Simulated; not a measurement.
# Timings for Li63LaO32: PBEsol and HSE06

The system is a supercell of composition Li63LaO32. A run at the HSE06 level (96 atoms, 1×1×1 shifted k mesh) needed 3.9 min, on 7 threads of an Arm Neoverse V2. Every run below took under five minutes.

Starting cell: 96 atoms, edges of 9.160 Å, angles of 90°, 8.01 Å³ per atom. Relaxation of the atoms, run with an electronic-structure code. Further output: populations. Settings: plane waves to 420 eV with PAW; a 1×1×1 shifted k mesh; no spin polarisation; symmetry off. PBEsol took 81 s on 7 threads of an Arm Neoverse V2. Result: gap 0.54 eV.

Cell: 96 atoms, edges of 9.160 Å, angles of 90°, 8.01 Å³ per atom. Its atoms' positions may differ from those above. Single point with forces, populations and analysis of states, computed with an electronic-structure code. Settings: plane waves to 420 eV with PAW; a 1×1×1 shifted k mesh; no spin polarisation; symmetry off. HSE06 took 3.9 min on 7 threads of an Arm Neoverse V2. Result: gap 1.11 eV, largest force 0.383 eV/Å.

The HSE06 run was launched with `dft run in.yaml --threads 7 --pin off --max-ram 13300MiB --runs-dir r --events-out ev --progress --plain`.

Each time is the wall time of a single run on a host shared with other jobs, which makes it rough. The program was a development build of December 2026, and later builds may differ in speed. Gaps lie between the cell's highest filled and lowest empty level on the k mesh. The results hold for the settings shown, and need not be converged.
